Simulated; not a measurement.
# C2H8B2: results and run times by method

C2H8B2 has 12 atoms, and is taken here as neutral and with spin multiplicity 1. A run at the CCSD(T)/def2-TZVPP level (236 basis functions) finished in 7.6 min, on 2 threads of an Arm Neoverse V1. Every run below took under ten minutes.

Neighbour distances: C–C 1.58 Å, B–C 1.54 to 1.99 Å, C–H 1.08 to 1.11 Å, B–H 1.19 to 1.20 Å. Single points, computed with an electronic-structure code. Each one ran with 2 threads of an Arm Neoverse V1.

| Method | Basis | Energy (hartree) | Correlation energy (hartree) | HOMO–LUMO gap (eV) | Dipole (D) | Wall time | Notes |
| --- | --- | --- | --- | --- | --- | --- | --- |
| LDA | def2-TZVPP (236 functions) | −129.36061 | – | 5.82 | – | 1.7 s |  |
| revPBE-D4 | def2-TZVPP (236 functions) | −130.70528 | – | 5.97 | – | 2.8 s |  |
| B97M-V | def2-TZVPP (236 functions) | −130.74508 | – | 6.54 | – | 13 s |  |
| r²SCAN-D4 | def2-TZVPP (236 functions) | −130.63341 | – | 6.56 | 0.94 | 6.0 s | also forces |
| BHLYP-D4 | def2-TZVPP (236 functions) | −130.64894 | – | 10.13 | – | 3.6 s |  |
| HSE06-D4 | def2-TZVPP (236 functions) | −130.54127 | – | 7.31 | – | 3.7 s |  |
| PBE0-D4 | def2-TZVPP (236 functions) | −130.55126 | – | 8.09 | – | 3.6 s |  |
| PBE-QIDH | def2-TZVPP (236 functions) | −130.52748 | – | – | – | 7.0 s | 4 frozen orbitals |
| MP2 | def2-QZVPP (468 functions) | −130.36933 | −0.61280 | – | – | 35 s | 4 frozen orbitals |
| RPA@PBE | def2-TZVPP (236 functions) | −130.73341 | −1.02111 | – | – | 7.5 s | 4 frozen orbitals |
| CCSD(T) | def2-TZVPP (236 functions) | −130.39924 | −0.64934 | – | – | 7.6 min | 4 frozen orbitals |

At the same numerical settings on the same kind of machine, PBE-QIDH/def2-TZVPP took about 4.1 times as long as LDA/def2-TZVPP, RPA@PBE/def2-TZVPP about 4.4 times and CCSD(T)/def2-TZVPP about 270 times. No ratio to LDA/def2-TZVPP is drawn for r²SCAN-D4/def2-TZVPP or MP2/def2-QZVPP, since the runs differ in settings.

The CCSD(T)/def2-TZVPP run was launched with `dft run in.yaml --threads 2 --pin off --events-out ev --progress --plain --max-ram 4352MiB`.

Times are wall-clock times, each measured once on a shared host, where other jobs can slow it. The times of the program are those of a development build of December 2026. Unless noted, its times include a search for a lower state from other starts. Results belong to these settings; their convergence is not shown here.
